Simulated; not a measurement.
The cost of calculations on C6H7NO

C6H7NO (SMILES Cn1ccc(C=O)c1) has 15 atoms, and is taken here as neutral and with spin multiplicity 1. A run at the CCSD(T)/def2-SVP level (147 basis functions) took 45 s, on 4 threads of an Arm Neoverse V1. Every run below took under a minute.

Neighbour distances: C–O 1.22 Å, C–N 1.36 to 1.45 Å, C–C 1.38 to 1.46 Å, C–H 1.09 to 1.13 Å. Single points, run with an electronic-structure code. Each one ran with 4 threads of an Arm Neoverse V1.

Method   Basis                       Energy (hartree)  Correlation energy (hartree)  Wall time  Notes
MP2      def2-TZVPP (346 functions)  −362.10320        −1.39460                      12 s       8 frozen orbitals
CCSD(T)  def2-SVP (147 functions)    −361.53518        −1.23028                      45 s       8 frozen orbitals

No ratio is drawn from the two times, since the runs differ in settings.

Another geometry was used too. Neighbour distances: C–O 1.21 Å, C–N 1.35 to 1.44 Å, C–C 1.36 to 1.44 Å, C–H 1.07 to 1.11 Å. Single point, computed with an electronic-structure code. Settings: def2-SVP (147 functions); no search from other starts. r²SCAN-D4 took 7.2 s on 2 threads of an Intel Xeon at 2.5 GHz (Skylake/Cascade Lake). Result: energy −362.34007 hartree, HOMO–LUMO gap 3.96 eV.

The CCSD(T)/def2-SVP run was launched with:
    dft run input.yaml --threads 4 --pin off --max-ram 7830MiB --events-out events.jsonl --progress --plain --runs-dir runs

Times are wall-clock times, each measured once on a host shared with other jobs, which makes it rough. The times of the program are those of a development build of December 2026. Unless noted, its times include a search for a lower state from other starts. Results belong to these settings; their convergence is not shown here.
